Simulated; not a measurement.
# The cost of calculations on Cu8SiSe6

The system is a periodic cell of composition Cu8SiSe6. A run at the r²SCAN level (30 atoms, 6×6×4 k mesh) finished in 12 min, on 8 threads of an Intel Xeon 6975P-C (Granite Rapids).

Cell: 30 atoms, space group Pmn2_1, edges of 7.153, 7.034 and 10.129 Å, angles of 90°, 16.99 Å³ per atom. Single points, run with an electronic-structure code. Settings: a 6×6×4 k mesh; no spin polarisation. Each run used 8 threads of an Intel Xeon 6975P-C (Granite Rapids).

| Method | Basis | Gap (eV) | Pressure (GPa) | Largest force (eV/Å) | Wall time | Notes |
| --- | --- | --- | --- | --- | --- | --- |
| PBEsol | PAW, 420 eV | 0.45 | – | – | 1.9 min | started from an earlier run; also analysis of states |
| r²SCAN | PAW, 500 eV | 0.79 | 2.5 | 0.335 | 12 min | also forces, stress, bands on a path, DOS, populations and fields on a grid |

No ratio is drawn from the two times, since the runs differ in settings.

The r²SCAN run was launched with `dft run input.yaml --threads 8 --pin off --max-ram 22528MiB --backend cpu --events-out ev --progress --plain --runs-dir out`.

Each time is the wall time of a single run on a shared host, where other jobs can slow it. The times of the program are those of a development build of December 2026. Gaps are read on the k mesh, which can miss the band edges. The results hold for the settings shown, and need not be converged.
